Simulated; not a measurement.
# C6H5NOSi: results and run times by method

C6H5NOSi (SMILES N#CC1=CC=C[SiH]1C=O) has 14 atoms, and is taken here as neutral and with spin multiplicity 1. A run at the r²SCAN-D4/def2-SVP level (155 basis functions) needed 4.8 s, on 2 threads of an Arm Neoverse V1. Every run below took under ten seconds.

Neighbour distances include: Si–C 1.88 to 1.93 Å, C–O 1.20 Å, C–N 1.15 Å, C–C 1.34 to 1.45 Å. Single points, run with an electronic-structure code. Each run used 2 threads of an Arm Neoverse V1.
- r²SCAN-D4 (def2-SVP, 155 functions; no search from other starts): 4.8 s; energy −650.44943 hartree, HOMO–LUMO gap 2.66 eV
- HF (STO-3G, 54 functions): 0.42 s; energy −640.44009 hartree

No cost ratio is given, since the runs differ in settings.

The r²SCAN-D4/def2-SVP run was launched with `dft run input.yaml --threads 2 --pin off --max-ram 5220MiB --events-out events.jsonl --progress --plain --runs-dir runs`.

Times are wall-clock times, each measured once on a host shared with other jobs, which makes it rough. The times of the program are those of a development build of December 2026. Unless noted, its times include a search for a lower state from other starts. The results hold for the settings shown, and need not be converged.
